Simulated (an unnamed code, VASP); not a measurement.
# LuCuSe2: results and run times by method

The system is a crystal of composition LuCuSe2. A relaxation of cell and atoms at the r²SCAN+rVV10 level (8 atoms, 6×6×6 k mesh) finished in 3.5 min in the unnamed code, on 4 threads of an Arm Neoverse V1.

Starting cell: 8 atoms, space group I-42d, edges of 7.287 Å, angles of 133.6°, 133.6° and 67.8°, 24.96 Å³ per atom. Relaxation of cell and atoms, computed with the unnamed code. Further output: fields on a grid. Settings: plane waves to 500 eV with PAW; a 6×6×6 k mesh; no spin polarisation. r²SCAN+rVV10 took 3.5 min on 4 threads of an Arm Neoverse V1. Result: relaxed volume 25.33 Å³/atom, gap 1.58 eV.

The cell is the same as at the start above. Single point with forces and stress, run with VASP 6.6.1. Settings: plane waves to 600 eV with PAW (Cu, Lu, Se); a 6×6×6 k mesh; no spin polarisation; PBEsol. Result: gap 1.37 eV, pressure 0.3 GPa, largest force 0.010 eV/Å.

The r²SCAN+rVV10 run was launched with `dft run input.yaml --threads 4 --pin off --max-ram 4608MiB --backend cpu --events-out ev --progress --plain --runs-dir out`.

Each time is the wall time of a single run on a shared host, where other jobs can slow it. The unnamed code was a development build of December 2026, and later builds may differ in speed. Gaps are read on the k mesh, which can miss the band edges. The results hold for the settings shown, and need not be converged.
